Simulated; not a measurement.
# Timings for CH4AlGaGe: PBE0, CCSD(T) and more

CH4AlGaGe has 8 atoms, and is taken here as neutral and with spin multiplicity 1. A run at the CCSD(T)/def2-SVP level (116 basis functions) needed 14 s, on 2 threads of an Intel Xeon Platinum 8259CL (Cascade Lake). Every run below took under a minute.

Neighbour distances include: Al–Ge 2.70 Å, Ga–Al 2.82 Å, Ge–C 1.90 Å, Ga–C 2.17 Å. Single points, computed with an electronic-structure code. Each one ran with 2 threads of an Intel Xeon Platinum 8259CL (Cascade Lake).
- PBE0 (def2-TZVPD, 224 functions; also forces): 12 s; energy −4284.11942 hartree, HOMO–LUMO gap 4.00 eV, dipole 1.29 D
- MP2 (def2-TZVPP, 225 functions; 24 frozen orbitals): 9.9 s; energy −4281.42480 hartree, correlation energy −0.71018 hartree
- CCSD(T) (def2-SVP, 116 functions; 24 frozen orbitals): 14 s; energy −4280.74901 hartree, correlation energy −0.67746 hartree

No ratio to PBE0/def2-TZVPD is drawn for MP2/def2-TZVPP or CCSD(T)/def2-SVP, since the runs differ in settings.

The CCSD(T)/def2-SVP run was launched with `dft run input.yaml --threads 2 --pin off --max-ram 4350MiB --events-out events.jsonl --progress --plain --runs-dir runs`.

Each time is the wall time of a single run on a host shared with other jobs, which makes it rough. The times of the program are those of a development build of December 2026. Unless noted, its times include a search for a lower state from other starts. Results belong to these settings; their convergence is not shown here.
